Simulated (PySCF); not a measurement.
# C6H4NP at 3 levels of theory: results, times and hardware

C6H4NP (SMILES P#Cc1ccncc1) has 12 atoms, and is taken here as neutral and with spin multiplicity 1. An NMR calculation at the PBE0/pcSseg-1 level (163 basis functions) needed 28 s in PySCF, on 1 thread of an Intel Xeon Platinum 8259CL (Cascade Lake). Every run below took under a minute.

Neighbour distances: C–P 1.56 Å, C–N 1.32 Å, C–C 1.38 to 1.40 Å, C–H 1.08 Å. NMR calculations, run with PySCF 2.14.0 (with in-house routines). Settings: density fitting. Each run used 1 thread of an Intel Xeon Platinum 8259CL (Cascade Lake).
- revPBE (pcSseg-1, 163 functions): 36 s; mean C shielding 38.5 ppm, mean H shielding 23.60 ppm, HOMO–LUMO gap 2.90 eV
- CAM-B3LYP (pcSseg-0, 84 functions; also field gradients): 13 s; mean C shielding 37.3 ppm, mean H shielding 24.77 ppm, HOMO–LUMO gap 7.29 eV
- PBE0 (pcSseg-1, 163 functions; also field gradients and a triplet excitation): 28 s; mean C shielding 38.3 ppm, mean H shielding 23.41 ppm, HOMO–LUMO gap 4.92 eV

No ratio to revPBE/pcSseg-1 is drawn for CAM-B3LYP/pcSseg-0 or PBE0/pcSseg-1, since the runs differ in settings.

Times are wall-clock times, each measured once on a shared host, where other jobs can slow it. The results hold for the settings shown, and need not be converged.
